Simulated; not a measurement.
# What LDA and CCSD(T) cost for ZrH2Se2Cl2

ZrH2Se2Cl2 (SMILES [Cl][Zr]([Cl])([SeH])[SeH]) has 7 atoms, and is taken here as neutral and with spin multiplicity 1. A run at the CCSD(T)/def2-SVP level (141 basis functions) took 34 s, on 4 threads of an Arm Neoverse V2. Every run below took under a minute.

Neighbour distances: Zr–Se 2.55 Å, Zr–Cl 2.32 Å, Se–H 1.48 Å. Single points, computed with an electronic-structure code. Settings: core potential. Hardware for each run: 4 threads of an Arm Neoverse V2.

| Method | Basis | Energy (hartree) | Correlation energy (hartree) | HOMO–LUMO gap (eV) | Dipole (D) | Wall time | Notes |
| --- | --- | --- | --- | --- | --- | --- | --- |
| LDA | def2-TZVPP (264 functions) | −5762.13325 | – | 2.76 | – | 2.1 s |  |
| BLYP-D4 | def2-TZVPP (264 functions) | −5772.11648 | – | 2.80 | – | 3.9 s |  |
| B97M-V | def2-TZVPP (264 functions) | −5770.96135 | – | 3.32 | – | 20 s |  |
| r²SCAN-D4 | def2-TZVPP (264 functions) | −5772.01118 | – | 3.24 | 0.80 | 9.5 s | also forces |
| BHLYP-D4 | def2-TZVPP (264 functions) | −5771.95473 | – | 6.63 | – | 8.5 s |  |
| HSE06-D4 | def2-TZVPP (264 functions) | −5771.17534 | – | 3.94 | – | 8.5 s |  |
| PBE0-D4 | def2-TZVPP (264 functions) | −5771.18575 | – | 4.71 | – | 8.0 s |  |
| PBE-QIDH | def2-TZVPP (264 functions) | −5770.32150 | – | – | – | 14 s | 28 frozen orbitals |
| MP2 | def2-TZVPP (264 functions) | −5767.96023 | −1.27955 | – | – | 7.5 s | 28 frozen orbitals |
| RPA@PBE | def2-TZVPP (264 functions) | −5768.55636 | −1.96778 | – | – | 9.5 s | 28 frozen orbitals |
| CCSD(T) | def2-SVP (141 functions) | −5766.80425 | −1.04610 | – | – | 34 s | 28 frozen orbitals |

With matching settings and hardware, PBE-QIDH/def2-TZVPP took about 6.6 times as long as LDA/def2-TZVPP, MP2/def2-TZVPP about 3.6 times and RPA@PBE/def2-TZVPP about 4.6 times. No ratio to LDA/def2-TZVPP is drawn for r²SCAN-D4/def2-TZVPP or CCSD(T)/def2-SVP, since the runs differ in settings.

The CCSD(T)/def2-SVP run was launched with `dft run in.yaml --threads 4 --pin off --events-out ev --progress --plain --max-ram 11315MiB`.

Times are wall-clock times, each measured once on a host shared with other jobs, which makes it rough. The times of the program are those of a development build of December 2026. Unless noted, its times include a search for a lower state from other starts. The results hold for the settings shown, and need not be converged.
